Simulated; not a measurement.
# How long does HSE06 take for Ga15BAs16?

The system is a supercell of composition Ga15BAs16. A run at the HSE06 level (32 atoms, 1×1×1 shifted k mesh) finished in 70 s, on 8 threads of an Intel Xeon Platinum 8488C (Sapphire Rapids), building on an earlier run.

Cell: 32 atoms, edges of 9.812 Å, angles of 109.5°, 22.72 Å³ per atom. Single points with forces, run with an electronic-structure code. Settings: a 1×1×1 shifted k mesh; no spin polarisation. Hardware for each run: 8 threads of an Intel Xeon Platinum 8488C (Sapphire Rapids).
- PBE (plane waves to 550 eV with PAW (an earlier set)): 5.5 s; gap 1.82 eV, largest force 0.012 eV/Å
- r²SCAN (plane waves to 500 eV with PAW (an earlier set)): 6.4 s; gap 2.18 eV, largest force 0.160 eV/Å
- HSE06 (plane waves to 420 eV with PAW (an earlier set); started from an earlier run; also populations and analysis of states): 70 s; largest force 0.056 eV/Å

No ratio to PBE is drawn for r²SCAN or HSE06, since the runs differ in settings. At one k point in this cell, the results of HSE06 may be off.

The HSE06 run was launched with `dft run input.yaml --threads 8 --pin off --max-ram 18841MiB --backend cpu --events-out ev --progress --plain --runs-dir out`.

Times are wall-clock times, each measured once on a shared host, where other jobs can slow it. The program was a development build of December 2026, and later builds may differ in speed. Gaps lie between the cell's highest filled and lowest empty level on the k mesh. The 1×1×1 mesh is coarse, and a denser one would cost more. Results belong to these settings; their convergence is not shown here.
